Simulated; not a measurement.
# Timings for Cu8O7: PBE and r²SCAN

The system is a crystal of composition Cu8O7. A run at the r²SCAN level (15 atoms, 6×6×6 k mesh) finished in 3.8 min, on 4 threads of an Arm Neoverse N1.

Cell: 15 atoms, space group C2, edges of 5.850, 5.850 and 6.402 Å, angles of 115.7°, 115.7° and 90°, 11.53 Å³ per atom. Single points with forces, stress, Bader charges and fields on a grid, run with an electronic-structure code. Settings: plane waves to 500 eV with PAW; a 6×6×6 k mesh; no spin polarisation. Each one ran with 4 threads of an Arm Neoverse N1.
- PBE: 3.2 min; no gap, pressure 0.8 GPa, largest force 0.088 eV/Å
- r²SCAN: 3.8 min; no gap, pressure −5.1 GPa, largest force 0.291 eV/Å

No cost ratio is given, since the runs differ in settings.

The r²SCAN run was launched with `dft run input.yaml --threads 4 --pin off --max-ram 8192MiB --backend cpu --events-out ev --progress --plain --runs-dir out`.

Each time is the wall time of a single run on a host shared with other jobs, which makes it rough. The program was a development build of December 2026, and later builds may differ in speed. Results belong to these settings; their convergence is not shown here.
